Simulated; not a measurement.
# KS2OF: results and run times by method

KS2OF (SMILES O=S=S.[F][K]) has 5 atoms, and is taken here as neutral and with spin multiplicity 1. A run at the MP2/def2-TZVPD level (208 basis functions) needed 28 s, on 1 thread of an Intel Xeon at 2.5 GHz (Skylake/Cascade Lake).

Neighbour distances: S–S 1.91 Å, K–F 2.19 Å, S–O 1.45 Å. No bond of normal length joins S2O and KF, which come within 4.09 Å. Single points, run with an electronic-structure code. Settings: def2-TZVPD (208 functions). Hardware for each run: 1 thread of an Intel Xeon at 2.5 GHz (Skylake/Cascade Lake).
- PBE-D3(BJ): 55 s; energy −1570.80563 hartree
- revPBE: 54 s; energy −1571.22298 hartree
- B97M-V: 86 s; energy −1571.09131 hartree
- MP2 (17 frozen orbitals): 28 s; energy −1569.64263 hartree, correlation energy −1.03362 hartree

No ratio to PBE-D3(BJ) is drawn for B97M-V or MP2, because of different settings or searches for a lower state.

The MP2 run was launched with `dft run run.yaml --threads 1 --pin off --max-ram 2610MiB --events-out events.jsonl --progress --plain --runs-dir runs`.

Times are wall-clock times, each measured once on a shared host, where other jobs can slow it. The program was a development build of December 2026, and later builds may differ in speed. Unless noted, its times include a search for a lower state from other starts. Results belong to these settings; their convergence is not shown here.
